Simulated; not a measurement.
# What HF and r²SCAN cost for CHMgSi

CHMgSi (SMILES C#[Si][Mg]) has 4 atoms, and is taken here as neutral and with spin multiplicity 2. A run at the r²SCAN-D4/def2-SVP level (55 basis functions) took 3.3 s, on 1 thread of an Arm Neoverse V2. Every run below took under ten seconds.

Neighbour distances: Mg–Si 2.66 Å, Si–C 1.71 Å, C–H 1.08 Å. Single points, computed with an electronic-structure code. Settings: unrestricted. Each run used 1 thread of an Arm Neoverse V2.
- r²SCAN-D4 (def2-SVP, 55 functions; no search from other starts): 3.3 s; energy −527.86376 hartree
- HF (STO-3G, 24 functions): 0.32 s; energy −520.47682 hartree

No ratio is drawn from the two times, since the runs differ in settings. ⟨S²⟩ of the unrestricted determinant reaches 2.04, against 0.75 for a pure spin state.

The r²SCAN-D4/def2-SVP run was launched with `dft run input.yaml --threads 1 --pin off --max-ram 2610MiB --events-out events.jsonl --progress --plain --runs-dir runs`.

Times are wall-clock times, each measured once on a host shared with other jobs, which makes it rough. The times of the program are those of a development build of December 2026. Unless noted, its times include a search for a lower state from other starts. Results belong to these settings; their convergence is not shown here.
